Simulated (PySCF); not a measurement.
The cost of calculations on TaHSCl4

TaHSCl4 has 7 atoms, and is taken here as neutral and with spin multiplicity 1. A run at the CCSD(T)/def2-SVP level (127 basis functions) finished in 4.3 min in PySCF, on 2 threads of an Intel Xeon Platinum 8488C (Sapphire Rapids). Every run below took under five minutes.

Neighbour distances: Ta–Cl 2.28 to 2.32 Å, Ta–S 2.37 Å, S–H 1.34 Å. Single points, computed with PySCF 2.14.0. Settings: density fitting; core potential. Each run used 2 threads of an Intel Xeon Platinum 8488C (Sapphire Rapids).

Method     Basis                       Energy (hartree)  Correlation energy (hartree)  HOMO–LUMO gap (eV)  Dipole (D)  Wall time  Notes
PBE-D4     def2-TZVPP (280 functions)  −2296.11595       –                             2.81                0.62        32 s
SVWN5      def2-TZVPP (280 functions)  −2289.61636       –                             2.75                0.66        21 s
r²SCAN-D4  def2-TZVPP (280 functions)  −2296.88520       –                             3.19                0.67        43 s
B3LYP-D4   def2-TZVPP (280 functions)  −2297.09420       –                             4.30                0.66        23 s
PBE0-D4    def2-TZVPP (280 functions)  −2296.24100       –                             4.72                0.68        24 s
ωB97M-V    def2-TZVPP (280 functions)  −2296.78550       –                             8.85                0.67        93 s
B2PLYP     def2-TZVPP (280 functions)  −2296.22235       –                             –                   –           25 s       26 frozen orbitals
MP2        def2-TZVPP (280 functions)  −2294.17898       −1.32394                      –                   –           11 s       26 frozen orbitals
CCSD(T)    def2-SVP (127 functions)    −2293.08257       −1.02365                      –                   –           4.3 min    26 frozen orbitals

On like hardware and at like settings, ωB97M-V/def2-TZVPP took about 2.9 times as long as PBE-D4/def2-TZVPP, B2PLYP/def2-TZVPP about 0.77 times and MP2/def2-TZVPP about 0.35 times. A ratio under one can come from fewer iterations or a quieter host. No ratio to PBE-D4/def2-TZVPP is drawn for CCSD(T)/def2-SVP, since the runs differ in settings.

The CCSD(T)/def2-SVP run was launched with:
    python input.py

Times are wall-clock times, each measured once on a host shared with other jobs, which makes it rough. Results belong to these settings; their convergence is not shown here.
